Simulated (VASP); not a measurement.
# What r²SCAN and PBE0 cost for ZrGaO

The system is a crystal of composition ZrGaO. A run at the PBE0 level (6 atoms, 3×3×1 k mesh) needed 5.2 min in VASP, with 1 MPI rank on an Intel Xeon Platinum 8488C (Sapphire Rapids).

Cell: 6 atoms, space group P4/nmm, edges of 3.647, 3.647 and 8.216 Å, angles of 90°, 18.21 Å³ per atom. Single point with forces, stress and fields on a grid, computed with VASP 6.6.1. Settings: plane waves to 520 eV with PAW (Ga_d, O, Zr_sv); a 3×3×1 k mesh; no spin polarisation. PBE0 took 5.2 min with 1 MPI rank on an Intel Xeon Platinum 8488C (Sapphire Rapids). Result: no gap, pressure −20.8 GPa, largest force 4.253 eV/Å.

The forces show that the atoms are well away from equilibrium. The time of PBE0 includes a first step with PBE, which took 12 s.

Another cell: 6 atoms, space group P4/nmm, edges of 3.593, 3.593 and 8.094 Å, angles of 90°, 17.41 Å³ per atom. Single point with forces and stress, run with VASP 6.6.1. Settings: plane waves to 520 eV with PAW (Ga_d, O, Zr_sv); a 9×9×4 k mesh; no spin polarisation. r²SCAN took 11 min with 1 MPI rank on an Intel Xeon Platinum 8259CL (Cascade Lake). Result: no gap, pressure −17.6 GPa, largest force 4.746 eV/Å.

The forces show that the atoms are well away from equilibrium. The time of r²SCAN includes a first step with PBE, which took 2.7 min.

Each step of the PBE0 run was launched with `mpirun -np 1 vasp_std > vasp.out`.

Each time is the wall time of a single run on a shared host, where other jobs can slow it. The 3×3×1 mesh is coarse, and a denser one would cost more. The results hold for the settings shown, and need not be converged.
